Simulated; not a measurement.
# The cost of calculations on C2SSi

C2SSi (SMILES [Si]=C=C=S) has 4 atoms, and is taken here as neutral and with spin multiplicity 3, which need not be its ground state. A run at the CCSD(T)/def2-TZVPP level (146 basis functions) needed 63 s, on 1 thread of an Arm Neoverse V1. Every run below took under five minutes.

Neighbour distances: C–S 1.62 Å, Si–C 1.83 Å, C–C 1.25 Å. Single points, computed with an electronic-structure code. Settings: unrestricted. Hardware for each run: 1 thread of an Arm Neoverse V1.

| Method | Basis | Energy (hartree) | Wall time | Notes |
| --- | --- | --- | --- | --- |
| r²SCAN-D4 | def2-SVP (64 functions) | −763.36511 | 7.2 s | no search from other starts |
| HF | STO-3G (28 functions) | −753.42028 | 2.0 s |  |

No cost ratio is given, since the runs differ in settings. ⟨S²⟩ of the unrestricted determinant reaches 2.22, against 2.00 for a pure spin state.

Another geometry was used too. Neighbour distances: C–S 1.59 Å, Si–C 1.81 Å, C–C 1.27 Å. Single point, run with an electronic-structure code. Settings: def2-TZVPP (146 functions); unrestricted. CCSD(T) (12 frozen orbitals) took 63 s on 1 thread of an Arm Neoverse V1. Result: energy −762.68948 hartree, correlation energy −0.57534 hartree.

Another geometry was used too. Neighbour distances: C–S 1.56 Å, Si–C 1.69 Å, C–C 1.29 Å. Single point, run with an electronic-structure code. Settings: def2-TZVPD (163 functions); unrestricted. PBE0 took 50 s on 1 thread of an Arm Neoverse V1. Result: energy −763.42626 hartree.

The CCSD(T)/def2-TZVPP run was launched with `dft run input.yaml --threads 1 --pin off --max-ram 2610MiB --events-out events.jsonl --progress --plain --runs-dir runs`.

Each time is the wall time of a single run on a host shared with other jobs, which makes it rough. The times of the program are those of a development build of December 2026. Unless noted, its times include a search for a lower state from other starts. The results hold for the settings shown, and need not be converged.
